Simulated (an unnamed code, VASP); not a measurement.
# CsVO3 at 5 levels of theory: results, times and hardware

The system is a crystal of composition CsVO3. A run at the HSE06 level (5 atoms, 4×4×4 k mesh) needed 19 s in the unnamed code, on one NVIDIA H100 GPU and 2 threads of an AMD EPYC 7R13 (Zen 3).

Cell: 5 atoms, space group Pm-3m, edges of 3.965 Å, angles of 90°, 12.47 Å³ per atom. Single points with forces and stress, run with the unnamed code. Settings: no spin polarisation.

| Method | Basis | k mesh | Gap (eV) | Pressure (GPa) | Wall time | Hardware | Notes |
| --- | --- | --- | --- | --- | --- | --- | --- |
| PBE | PAW, 420 eV | 6×6×6 | none | 3.5 | 1.9 s | 2 threads, AMD EPYC 7R13 (Zen 3) | also bands on a path |
| r²SCAN | PAW, 500 eV | 4×4×4 | 0.05 | 0.1 | 1.3 s | 4 threads, Arm Neoverse V2 |  |
| HSE06 | PAW, 420 eV | 4×4×4 | 0.52 | −3.9 | 19 s | 1 × NVIDIA H100 + 2 threads, AMD EPYC 7R13 (Zen 3) | also bands on a path |
| PBE0 | PAW, 420 eV | 4×4×4 | 1.18 | −4.0 | 16 s | 1 × NVIDIA H100 + 2 threads, AMD EPYC 7R13 (Zen 3) | also bands on a path |

No ratio to PBE is drawn for r²SCAN, HSE06 or PBE0, since the runs differ in hardware and settings.

Starting cell: 5 atoms, space group Pm-3m, edges of 3.938 Å, angles of 90°, 12.21 Å³ per atom. Relaxation of cell and atoms, run with VASP 6.6.1. Settings: plane waves to 660 eV with PAW (Cs_sv, O, V_sv); a 6×6×6 k mesh; no spin polarisation. r²SCAN+rVV10 result: relaxed volume 12.41 Å³/atom, gap 0.07 eV.

Each step of the r²SCAN+rVV10 run was launched with `mpirun -np 1 vasp_std > vasp.out`.

Each time is the wall time of a single run on a shared host, where other jobs can slow it. Other jobs may have used the GPU too. The times of the unnamed code are those of a development build of December 2026. Gaps are read on the k mesh, which can miss the band edges. Results belong to these settings; their convergence is not shown here.
